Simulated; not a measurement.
# CH8BNO3 at 3 levels of theory: results, times and hardware

CH8BNO3 (SMILES CO[B-]([NH3+])(O)O) has 14 atoms, and is taken here as neutral and with spin multiplicity 1. A run at the CCSD(T)/def2-SVP level (124 basis functions) took 30 s, on 2 threads of an Arm Neoverse V1. Every run below took under a minute.

Neighbour distances include: C–O 1.39 Å, B–O 1.42 to 1.44 Å, B–N 1.73 Å, O–H 0.96 Å. Single points, run with an electronic-structure code. Each run used 2 threads of an Arm Neoverse V1.

| Method | Basis | Energy (hartree) | Correlation energy (hartree) | Wall time | Notes |
| --- | --- | --- | --- | --- | --- |
| MP2 | def2-TZVPP (298 functions) | −347.77942 | −1.23390 | 9.6 s | 6 frozen orbitals |
| CCSD(T) | def2-SVP (124 functions) | −347.17641 | −1.04575 | 30 s | 6 frozen orbitals |

No ratio is drawn from the two times, since the runs differ in settings.

Another geometry was used too. Neighbour distances include: C–O 1.40 Å, B–O 1.39 to 1.45 Å, B–N 1.93 Å, O–H 0.96 Å. Single point, run with an electronic-structure code. Settings: def2-SVP (124 functions); no search from other starts. r²SCAN-D4 took 2.5 s on 2 threads of an Arm Neoverse V1. Result: energy −347.88793 hartree, HOMO–LUMO gap 6.72 eV.

The CCSD(T)/def2-SVP run was launched with `dft run input.yaml --threads 2 --pin off --max-ram 5220MiB --events-out events.jsonl --progress --plain --runs-dir runs`.

Each time is the wall time of a single run on a host shared with other jobs, which makes it rough. The program was a development build of December 2026, and later builds may differ in speed. Unless noted, its times include a search for a lower state from other starts. Results belong to these settings; their convergence is not shown here.
